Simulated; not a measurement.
The cost of calculations on LiSiS2

LiSiS2 (SMILES [Li][S][Si]#[S+]) has 4 atoms, and is taken here with a charge of +1 and with spin multiplicity 1. A run at the CCSD(T)/def2-TZVPP level (145 basis functions) finished in 23 s, on 1 thread of an AMD EPYC (Zen 3). Every run below took under a minute.

Neighbour distances: Si–S 1.93 to 1.99 Å, Li–S 2.36 Å. Single points, computed with an electronic-structure code. Each one ran with 1 thread of an AMD EPYC (Zen 3).

Method   Basis                       Energy (hartree)  Correlation energy (hartree)  HOMO–LUMO gap (eV)  Wall time  Notes
PBE0     def2-TZVPD (152 functions)  −1092.85289       –                             5.43                14 s       also forces
CCSD(T)  def2-TZVPP (145 functions)  −1091.86496       −0.52747                      –                   23 s       15 frozen orbitals

No cost ratio is given, since the runs differ in settings.

Another geometry was used too. Neighbour distances: Si–S 1.97 to 2.01 Å, Li–S 2.29 Å. Single point, run with an electronic-structure code. Settings: def2-SVP (63 functions); no search from other starts. r²SCAN-D4 took 4.5 s on 1 thread of an AMD EPYC (Zen 3). Result: energy −1092.81005 hartree.

The CCSD(T)/def2-TZVPP run was launched with:
    dft run input.yaml --threads 1 --pin off --max-ram 2610MiB --events-out events.jsonl --progress --plain --runs-dir runs

Times are wall-clock times, each measured once on a shared host, where other jobs can slow it. The program was a development build of December 2026, and later builds may differ in speed. Unless noted, its times include a search for a lower state from other starts. The results hold for the settings shown, and need not be converged.
